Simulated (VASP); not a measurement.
# WP3: results and run times by method

The system is a crystal of composition WP3. A run at the r²SCAN level (8 atoms, 6×6×6 k mesh) took 10 min in VASP, with 1 MPI rank on an AMD EPYC 7R13 (Zen 3).

Starting cell: 8 atoms, space group P6_3/mmc, edges of 5.658, 5.658 and 4.431 Å, angles of 90°, 90° and 120°, 15.36 Å³ per atom. Relaxation of cell and atoms, computed with VASP 6.6.1. Settings: plane waves to 600 eV with PAW (P, W_sv); a 12×12×8 k mesh; no spin polarisation. PBE took 13 min with 1 MPI rank on an AMD EPYC (Zen 5). Result: relaxed volume 15.36 Å³/atom, no gap.

Another cell: 8 atoms, space group P6_3/mmc, edges of 4.884, 4.884 and 4.665 Å, angles of 90°, 90° and 60°, 12.05 Å³ per atom. Single point with forces and stress, run with VASP 6.6.1. Settings: plane waves to 520 eV with PAW (P, W_sv); a 6×6×6 k mesh; no spin polarisation. r²SCAN took 10 min with 1 MPI rank on an AMD EPYC 7R13 (Zen 3). Result: no gap, pressure 35.7 GPa, largest force 1.201 eV/Å.

The forces show that the atoms are well away from equilibrium. The time of r²SCAN includes a first step with PBE, which took 2.2 min.

Each step of the r²SCAN run was launched with `mpirun -np 1 vasp_std > vasp.out`.

Times are wall-clock times, each measured once on a shared host, where other jobs can slow it. The results hold for the settings shown, and need not be converged.
